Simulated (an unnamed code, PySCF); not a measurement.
# SnH3O3 at 9 levels of theory: results, times and hardware

SnH3O3 has 7 atoms, and is taken here with a charge of +1 and with spin multiplicity 1. A run at the CCSD(T)/def2-QZVPP level (336 basis functions) took 18 s in the unnamed code, on one NVIDIA H100 GPU and 2 threads of an AMD EPYC 7R13 (Zen 3).

Neighbour distances: Sn–O 1.92 Å, O–H 0.97 Å. Single points, computed with the unnamed code. Settings: core potential.

| Method | Basis | Energy (hartree) | Wall time | Hardware | Notes |
| --- | --- | --- | --- | --- | --- |
| PBE-D4 | def2-TZVPP | −441.40049 | 0.63 s | 8 threads, Intel Xeon Platinum 8488C (Sapphire Rapids) | also forces |
| r²SCAN-D4 | def2-TZVPP | −441.59996 | 1.1 s | 8 threads, Intel Xeon Platinum 8488C (Sapphire Rapids) | also forces |
| B3LYP-D4 | def2-TZVPP | −441.70218 | 1.0 s | 8 threads, Intel Xeon Platinum 8488C (Sapphire Rapids) | also forces |
| PBE0-D4 | def2-TZVPP | −441.39209 | 1.0 s | 8 threads, Intel Xeon Platinum 8488C (Sapphire Rapids) | also forces |
| ωB97M-V | def2-TZVPP | −441.51064 | 2.0 s | 8 threads, Intel Xeon Platinum 8488C (Sapphire Rapids) | also forces |
| B2PLYP | def2-TZVPP | −441.27823 | 1.5 s | 8 threads, Intel Xeon Platinum 8488C (Sapphire Rapids) |  |
| MP2 | def2-TZVPP | −440.57569 | 2.2 s | 8 threads, Intel Xeon Platinum 8488C (Sapphire Rapids) |  |
| CCSD(T) | def2-TZVPP | −440.60601 | 16 s | 8 threads, Intel Xeon Platinum 8488C (Sapphire Rapids) |  |
| CCSD(T) | def2-QZVPP (336 functions) | −440.86641 | 18 s | 1 × NVIDIA H100 + 2 threads, AMD EPYC 7R13 (Zen 3) |  |

On like hardware and at like settings, ωB97M-V/def2-TZVPP took about 1.9 times as long as r²SCAN-D4/def2-TZVPP. No ratio to r²SCAN-D4/def2-TZVPP is drawn for some of the others, since the runs differ in hardware or settings.

Another geometry was used too. Neighbour distances: Sn–O 1.89 Å, O–H 0.97 Å. Single points, run with PySCF 2.14.0. Settings: def2-TZVPP (185 functions); density fitting; core potential. Each run used 2 threads of an Intel Xeon Platinum 8259CL (Cascade Lake).

| Method | Energy (hartree) | Correlation energy (hartree) | HOMO–LUMO gap (eV) | Notes |
| --- | --- | --- | --- | --- |
| PBE-D4 | −441.39899 | – | 3.94 |  |
| r²SCAN-D4 | −441.60029 | – | 4.53 |  |
| B3LYP-D4 | −441.70202 | – | 6.01 |  |
| PBE-QIDH | −441.16329 | – | – | 7 frozen orbitals |
| MP2 | −440.57664 | −1.02717 | – | 7 frozen orbitals |
| CCSD(T) | −440.60698 | −1.05751 | – | 7 frozen orbitals |

MP2 gives 97 % of the correlation energy of CCSD(T).

The CCSD(T)/def2-TZVPP (PySCF) run was launched with `python input.py`.

Each time is the wall time of a single run on a host shared with other jobs, which makes it rough. Other jobs may have used the GPU too. The unnamed code was a development build of December 2026, and later builds may differ in speed. Unless noted, its times include a search for a lower state from other starts. Results belong to these settings; their convergence is not shown here.
